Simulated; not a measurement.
# Timings for CaF2: PBE and r²SCAN

The system is a crystal of composition CaF2. A relaxation of cell and atoms at the r²SCAN+rVV10 level (6 atoms, 12×12×4 k mesh) needed 30 s, on 2 threads of an AMD EPYC 7R13 (Zen 3). Every run below took under a minute.

Starting cell: 6 atoms, space group P6_3/mmc, edges of 3.617, 3.617 and 7.230 Å, angles of 90°, 90° and 120°, 13.65 Å³ per atom. Relaxation of cell and atoms, run with an electronic-structure code. Settings: plane waves to 500 eV with PAW; a 12×12×4 k mesh; no spin polarisation. r²SCAN+rVV10 took 30 s on 2 threads of an AMD EPYC 7R13 (Zen 3). Result: relaxed volume 13.63 Å³/atom, gap 5.69 eV.

Starting cell: 6 atoms, space group P6_3/mmc, edges of 3.931, 3.931 and 4.914 Å, angles of 90°, 90° and 120°, 10.96 Å³ per atom. Relaxation of cell and atoms, run with an electronic-structure code. Further output: fields on a grid. Settings: plane waves to 420 eV with PAW; a 10×10×7 k mesh; no spin polarisation. PBE took 29 s on 2 threads of an Intel Xeon 6975P-C (Granite Rapids). Result: relaxed volume 12.91 Å³/atom, gap 5.90 eV.

The r²SCAN+rVV10 run was launched with `dft run input.yaml --threads 2 --pin off --max-ram 20275MiB --backend cpu --events-out ev --progress --plain --runs-dir out`.

Times are wall-clock times, each measured once on a shared host, where other jobs can slow it. The times of the program are those of a development build of December 2026. Gaps are read on the k mesh, which can miss the band edges. Results belong to these settings; their convergence is not shown here.
